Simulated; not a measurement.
# BeAl15N16H: results and run times by method

The system is a supercell of composition BeAl15N16H. A run at the HSE06 level (33 atoms, 1×1×1 shifted k mesh) finished in 14 s, on 8 threads of an Intel Xeon Platinum 8375C (Ice Lake), building on an earlier run.

Cell: 33 atoms, edges of 6.260, 6.260 and 10.035 Å, angles of 90°, 90° and 120°, 10.32 Å³ per atom. Single points with forces, run with an electronic-structure code. Settings: a 1×1×1 shifted k mesh; no spin polarisation. Hardware for each run: 8 threads of an Intel Xeon Platinum 8375C (Ice Lake).

| Method | Basis | Gap (eV) | Largest force (eV/Å) | Wall time | Notes |
| --- | --- | --- | --- | --- | --- |
| LDA | PAW (an earlier set), 420 eV | 5.35 | 0.222 | 2.2 s |  |
| PBE | PAW (an earlier set), 550 eV | 5.48 | 0.030 | 3.0 s |  |
| r²SCAN | PAW (an earlier set), 500 eV | 6.13 | 0.431 | 4.2 s |  |
| HSE06 | PAW (an earlier set), 420 eV | 6.87 | 0.462 | 14 s | started from an earlier run; also populations and analysis of states |

No ratio to PBE is drawn for r²SCAN or HSE06, since the runs differ in settings. The gap is 1.52 eV wider with HSE06 than with LDA.

The HSE06 run was launched with `dft run input.yaml --threads 8 --pin off --max-ram 19783MiB --backend cpu --events-out ev --progress --plain --runs-dir out`.

Each time is the wall time of a single run on a shared host, where other jobs can slow it. The program was a development build of December 2026, and later builds may differ in speed. Gaps lie between the cell's highest filled and lowest empty level on the k mesh. The 1×1×1 mesh is coarse, and a denser one would cost more. Results belong to these settings; their convergence is not shown here.
